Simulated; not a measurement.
# Timings for LiSiOF: HF and r²SCAN

LiSiOF (SMILES F[Si+]1[Li-][O]1) has 4 atoms, and is taken here as neutral and with spin multiplicity 1. A run at the r²SCAN-D4/def2-SVP level (55 basis functions) finished in 2.6 s, on 1 thread of an Intel Xeon at 2.5 GHz (Skylake/Cascade Lake). Every run below took under ten seconds.

Neighbour distances: Si–F 1.65 Å, Si–O 1.56 Å, Li–Si 2.48 Å, Li–O 1.66 Å. Single points, computed with an electronic-structure code. Hardware for each run: 1 thread of an Intel Xeon at 2.5 GHz (Skylake/Cascade Lake).
- r²SCAN-D4 (def2-SVP, 55 functions; no search from other starts): 2.6 s; energy −471.84864 hartree
- HF (STO-3G, 24 functions): 0.40 s; energy −464.85271 hartree

No cost ratio is given, since the runs differ in settings.

The r²SCAN-D4/def2-SVP run was launched with `dft run input.yaml --threads 1 --pin off --max-ram 2610MiB --events-out events.jsonl --progress --plain --runs-dir runs`.

Each time is the wall time of a single run on a shared host, where other jobs can slow it. The times of the program are those of a development build of December 2026. Unless noted, its times include a search for a lower state from other starts. The results hold for the settings shown, and need not be converged.
